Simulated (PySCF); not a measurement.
Timings for PbNH6O3: r²SCAN and TPSSh

PbNH6O3 has 11 atoms, and is taken here with a charge of +1 and with spin multiplicity 1. A run at the TPSSh level (112 basis functions) took 11 s in PySCF, on 2 threads of an Intel Xeon Platinum 8488C (Sapphire Rapids), building on an earlier run.

Neighbour distances: Pb–O 2.05 Å, Pb–N 2.33 Å, O–H 0.97 Å, N–H 1.03 Å. Single points with forces, run with PySCF 2.14.0. Settings: Pb def2-SVP with ECP60, O def2-SVP, H def2-SVP, N def2-SVP (112 functions); density fitting; started from an earlier run. Hardware for each run: 2 threads of an Intel Xeon Platinum 8488C (Sapphire Rapids).

Method  Energy (hartree)  HOMO–LUMO gap (eV)  Wall time
r²SCAN  −476.35665        3.19                12 s
TPSSh   −476.34753        3.94                11 s

No ratio is drawn from the two times, because of a start from an earlier run.

The TPSSh run was launched with:
    OMP_NUM_THREADS=2 python run.py

Each time is the wall time of a single run on a host shared with other jobs, which makes it rough. Results belong to these settings; their convergence is not shown here.
